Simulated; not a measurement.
# What PBE and r²SCAN cost for AlSn3

The system is a crystal of composition AlSn3. A run at the r²SCAN level (4 atoms, 6×6×12 k mesh) finished in 13 s, on 1 thread of an AMD EPYC 9R45 (Zen 5). Every run below took under a minute.

Starting cell: 4 atoms, space group P-4m2, edges of 5.712, 5.712 and 3.186 Å, angles of 90°, 25.98 Å³ per atom. Relaxation of cell and atoms, run with an electronic-structure code. Settings: plane waves to 420 eV with PAW; a 6×6×12 k mesh; no spin polarisation. PBE took 29 s on 1 thread of an AMD EPYC 9R45 (Zen 5). Result: relaxed volume 26.09 Å³/atom, no gap.

Another cell: 4 atoms, space group P-4m2, edges of 5.684, 5.684 and 3.230 Å, angles of 90°, 26.09 Å³ per atom. Single point with forces and stress, computed with an electronic-structure code. Settings: plane waves to 500 eV with PAW; a 6×6×12 k mesh; no spin polarisation. r²SCAN took 13 s on 1 thread of an AMD EPYC 9R45 (Zen 5). Result: no gap, pressure −1.3 GPa, largest force 0.070 eV/Å.

The r²SCAN run was launched with `dft run input.yaml --threads 1 --pin off --max-ram 2560MiB --backend cpu --events-out ev --progress --plain --runs-dir out`.

Each time is the wall time of a single run on a host shared with other jobs, which makes it rough. The times of the program are those of a development build of December 2026. Results belong to these settings; their convergence is not shown here.
